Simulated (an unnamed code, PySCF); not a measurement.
# The cost of calculations on C4H7F3O2

C4H7F3O2 (SMILES COC(F)(F)COCF) has 16 atoms, and is taken here as neutral and with spin multiplicity 1.

Neighbour distances: C–F 1.37 to 1.38 Å, C–O 1.34 to 1.43 Å, C–C 1.54 Å, C–H 1.09 to 1.10 Å. Single points, computed with the unnamed code. Each run used 4 threads of an Arm Neoverse V2.
- r²SCAN-D4 (def2-SVP, 161 functions; no search from other starts): 1.8 s; energy −605.85057 hartree
- HF (STO-3G, 52 functions): 0.20 s; energy −595.50011 hartree

No cost ratio is given, since the runs differ in settings.

Another geometry was used too. Neighbour distances: C–F 1.37 to 1.38 Å, C–O 1.33 to 1.43 Å, C–C 1.54 Å, C–H 1.09 to 1.10 Å. NMR calculation, computed with PySCF 2.14.0 (with in-house routines). Settings: def2-SVPD (251 functions); density fitting; continuum solvent, methanol; PBE0. Result: mean C shielding 109.6 ppm, mean H shielding 27.20 ppm, HOMO–LUMO gap 9.53 eV.

The r²SCAN-D4/def2-SVP run was launched with `dft run input.yaml --threads 4 --pin off --max-ram 7830MiB --events-out events.jsonl --progress --plain --runs-dir runs`.

Each time is the wall time of a single run on a shared host, where other jobs can slow it. The times of the unnamed code are those of a development build of December 2026. Unless noted, its times include a search for a lower state from other starts. The results hold for the settings shown, and need not be converged.
